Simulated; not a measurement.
# Timings for CHOSi2: HF and r²SCAN

CHOSi2 (SMILES O=[Si-]C=[Si]) has 5 atoms, and is taken here with a charge of −1 and with spin multiplicity 1. A run at the r²SCAN-D4/def2-SVPD level (99 basis functions) took 1.3 s, on 1 thread of an Intel Xeon 6975P-C (Granite Rapids). Every run below took under ten seconds.

Neighbour distances: Si–O 1.56 Å, Si–C 1.74 to 1.93 Å, C–H 1.10 Å. Single points, run with an electronic-structure code. Each run used 1 thread of an Intel Xeon 6975P-C (Granite Rapids).
- r²SCAN-D4 (def2-SVPD, 99 functions; no search from other starts): 1.3 s; energy −692.52059 hartree, HOMO–LUMO gap 1.00 eV
- HF (STO-3G, 29 functions): 0.12 s; energy −682.65746 hartree

No cost ratio is given, since the runs differ in settings. The highest filled level lies above zero in at least one run, where the extra charge is then held only by the finite basis.

The r²SCAN-D4/def2-SVPD run was launched with `dft run input.yaml --threads 1 --pin off --max-ram 2610MiB --events-out events.jsonl --progress --plain --runs-dir runs`.

Each time is the wall time of a single run on a shared host, where other jobs can slow it. The times of the program are those of a development build of December 2026. Unless noted, its times include a search for a lower state from other starts. The results hold for the settings shown, and need not be converged.
